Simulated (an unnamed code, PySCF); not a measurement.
# C4H4N2: results and run times by method

C4H4N2 (SMILES C=NC=CC#N) has 10 atoms, and is taken here as neutral and with spin multiplicity 1. A run at the CCSD(T)/def2-SVP level (104 basis functions) finished in 9.0 s in the unnamed code, on 4 threads of an Arm Neoverse N1.

Neighbour distances: C–N 1.15 to 1.37 Å, C–C 1.34 to 1.40 Å, C–H 1.08 to 1.10 Å. NMR calculations with field gradients, computed with PySCF 2.14.0 (with in-house routines). Settings: density fitting. Each one ran with 1 thread of an Arm Neoverse V1.
- OPBE (def2-SVPD, 152 functions; also a triplet excitation): mean C shielding 67.1 ppm, mean H shielding 24.49 ppm, HOMO–LUMO gap 3.33 eV
- PBE0 (pcSseg-1, 122 functions): mean C shielding 45.7 ppm, mean H shielding 24.49 ppm, HOMO–LUMO gap 5.41 eV

Another geometry was used too. Neighbour distances: C–N 1.16 to 1.39 Å, C–C 1.35 to 1.43 Å, C–H 1.09 to 1.11 Å. Single points, run with the unnamed code. Each run used 4 threads of an Arm Neoverse N1.
- MP2 (def2-TZVPP, 242 functions; 6 frozen orbitals): 5.4 s; energy −263.74757 hartree, correlation energy −1.00462 hartree
- CCSD(T) (def2-SVP, 104 functions; 6 frozen orbitals): 9.0 s; energy −263.34217 hartree, correlation energy −0.90035 hartree

No cost ratio is given, since the runs differ in settings.

Neighbour distances: C–N 1.15 to 1.37 Å, C–C 1.34 to 1.40 Å, C–H 1.08 to 1.10 Å. Single point, run with the unnamed code. Settings: def2-SVP (104 functions); no search from other starts. r²SCAN-D4 took 1.7 s on 4 threads of an Arm Neoverse N1. Result: energy −263.91348 hartree.

The CCSD(T)/def2-SVP run was launched with `dft run input.yaml --threads 4 --pin off --max-ram 8700MiB --events-out events.jsonl --progress --plain --runs-dir runs`.

Each time is the wall time of a single run on a host shared with other jobs, which makes it rough. The unnamed code was a development build of December 2026, and later builds may differ in speed. Unless noted, its times include a search for a lower state from other starts. The results hold for the settings shown, and need not be converged.
